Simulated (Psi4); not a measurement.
# The cost of calculations on InH2SO

InH2SO (SMILES [OH][In][SH]) has 5 atoms, and is taken here as neutral and with spin multiplicity 2. A run at the B3LYP/def2-TZVP level (130 basis functions) needed 65 s in Psi4, on 1 thread of an Intel Xeon Platinum 8375C (Ice Lake). Every run below took under five minutes.

Neighbour distances: In–S 2.57 Å, In–O 2.00 Å, S–H 1.32 Å, O–H 0.95 Å. Single points, run with Psi4 1.11. Settings: unrestricted; core potential.
- PBE (def2-TZVP, 130 functions; also forces): 50 s on 1 thread of an Intel Xeon Platinum 8488C (Sapphire Rapids); energy −664.58204 hartree, dipole 2.88 D
- SVWN5 (def2-TZVPPD, 181 functions; density fitting): 13 s on 1 thread of an Intel Xeon Platinum 8488C (Sapphire Rapids); energy −662.61172 hartree, dipole 2.77 D
- B3LYP (def2-TZVP, 130 functions; also forces): 65 s on 1 thread of an Intel Xeon Platinum 8375C (Ice Lake); energy −664.91536 hartree, dipole 3.02 D

No ratio to PBE/def2-TZVP is drawn for B3LYP/def2-TZVP, since the runs differ in hardware and settings.

The B3LYP/def2-TZVP run was launched with `psi4 h2inos.in h2inos.out -n 1`.

Times are wall-clock times, each measured once on a host shared with other jobs, which makes it rough. The results hold for the settings shown, and need not be converged.
